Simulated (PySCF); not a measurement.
# C6H11As: results and run times by method

C6H11As (SMILES C=CC1CC[AsH]C1) has 18 atoms, and is taken here as neutral and with spin multiplicity 1. An NMR calculation at the PBE0/pcSseg-1 level (198 basis functions) took 61 s in PySCF, on 1 thread of an Arm Neoverse N1. Every run below took under five minutes.

Neighbour distances: C–As 1.99 to 2.00 Å, C–C 1.33 to 1.54 Å, As–H 1.53 Å, C–H 1.09 to 1.11 Å. NMR calculations, computed with PySCF 2.14.0 (with in-house routines). Settings: pcSseg-1 (198 functions); density fitting. Each one ran with 1 thread of an Arm Neoverse N1.
- PBE: 73 s; mean C shielding 108.4 ppm, mean H shielding 28.29 ppm, HOMO–LUMO gap 4.91 eV
- PBE0 (continuum solvent, dichloromethane): 61 s; mean C shielding 114.1 ppm, mean H shielding 28.32 ppm, HOMO–LUMO gap 7.05 eV

No ratio is drawn from the two times, since the runs differ in settings.

Each time is the wall time of a single run on a host shared with other jobs, which makes it rough. Results belong to these settings; their convergence is not shown here.
